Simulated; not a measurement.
# What PBEsol and r²SCAN cost for Mn

The system is a crystal of composition Mn. A run at the r²SCAN level (2 atoms, 6×6×6 k mesh) needed 11 s, on 1 thread of an Intel Xeon Platinum 8488C (Sapphire Rapids). Every run below took under a minute.

Cell: 2 atoms, space group Fd-3m, edges of 4.428 Å, angles of 60°, 30.70 Å³ per atom. Single points with forces, stress and populations, run with an electronic-structure code. Settings: a 6×6×6 k mesh; spin-polarised.

| Method | Basis | Gap (eV) | Pressure (GPa) | Net moment (μB) | Wall time | Hardware |
| --- | --- | --- | --- | --- | --- | --- |
| PBEsol | PAW, 420 eV | none | −3.7 | 8.68 | 3.0 s | 1 thread, Arm Neoverse V2 |
| r²SCAN | PAW, 500 eV | none | 0.3 | 9.18 | 11 s | 1 thread, Intel Xeon Platinum 8488C (Sapphire Rapids) |

No ratio is drawn from the two times, since the runs differ in hardware and settings.

The r²SCAN run was launched with `dft run input.yaml --threads 1 --pin off --max-ram 2560MiB --backend cpu --events-out ev --progress --plain --runs-dir out`.

Times are wall-clock times, each measured once on a shared host, where other jobs can slow it. The program was a development build of December 2026, and later builds may differ in speed. Some runs may not have reached the lowest state. Results belong to these settings; their convergence is not shown here.
